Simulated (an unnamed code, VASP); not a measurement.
# BeCr at 2 levels of theory: results, times and hardware

The system is a crystal of composition BeCr. A relaxation of cell and atoms at the r²SCAN level (4 atoms, 8×8×6 k mesh) took 47 s in the unnamed code, on 1 thread of an Arm Neoverse V2.

Starting cell: 4 atoms, space group Cmcm, edges of 4.305, 4.305 and 3.003 Å, angles of 90°, 90° and 139.1°, 9.10 Å³ per atom. Relaxation of cell and atoms, run with the unnamed code. Settings: plane waves to 500 eV with PAW; an 8×8×6 k mesh; no spin polarisation. r²SCAN took 47 s on 1 thread of an Arm Neoverse V2. Result: relaxed volume 9.53 Å³/atom, no gap.

Another cell: 4 atoms, space group Cmcm, edges of 4.497, 4.497 and 3.110 Å, angles of 90°, 90° and 143.3°, 9.40 Å³ per atom. Single point with forces and stress, computed with VASP 6.6.1. Settings: plane waves to 600 eV with PAW (Be, Cr_pv); a 16×16×14 k mesh; no spin polarisation; PBEsol. Result: no gap, pressure 0.0 GPa, largest force 0.018 eV/Å.

The r²SCAN run was launched with `dft run input.yaml --threads 1 --pin off --max-ram 2560MiB --backend cpu --events-out ev --progress --plain --runs-dir out`.

Times are wall-clock times, each measured once on a shared host, where other jobs can slow it. The times of the unnamed code are those of a development build of December 2026. The results hold for the settings shown, and need not be converged.
